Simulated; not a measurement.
# How long does CCSD(T) take for InBr2Cl?

InBr2Cl has 4 atoms, and is taken here as neutral and with spin multiplicity 3, which need not be its ground state. A run at the CCSD(T)/def2-SVP level (108 basis functions) finished in 56 s, on 2 threads of an Arm Neoverse V2. Every run below took under a minute.

Neighbour distances: In–Br 2.72 Å, Br–Br 2.94 Å, In–Cl 2.38 Å. Single points, run with an electronic-structure code. Settings: unrestricted; core potential. Each run used 2 threads of an Arm Neoverse V2.

| Method | Basis | Energy (hartree) | Correlation energy (hartree) | Wall time | Notes |
| --- | --- | --- | --- | --- | --- |
| MP2 | def2-TZVPP (188 functions) | −5794.63194 | −0.98644 | 17 s | 27 frozen orbitals |
| CCSD(T) | def2-SVP (108 functions) | −5793.54014 | −0.68913 | 56 s | 27 frozen orbitals |

No cost ratio is given, since the runs differ in settings.

The CCSD(T)/def2-SVP run was launched with `dft run input.yaml --threads 2 --pin off --max-ram 5220MiB --events-out events.jsonl --progress --plain --runs-dir runs`.

Times are wall-clock times, each measured once on a shared host, where other jobs can slow it. The times of the program are those of a development build of December 2026. Unless noted, its times include a search for a lower state from other starts. Results belong to these settings; their convergence is not shown here.
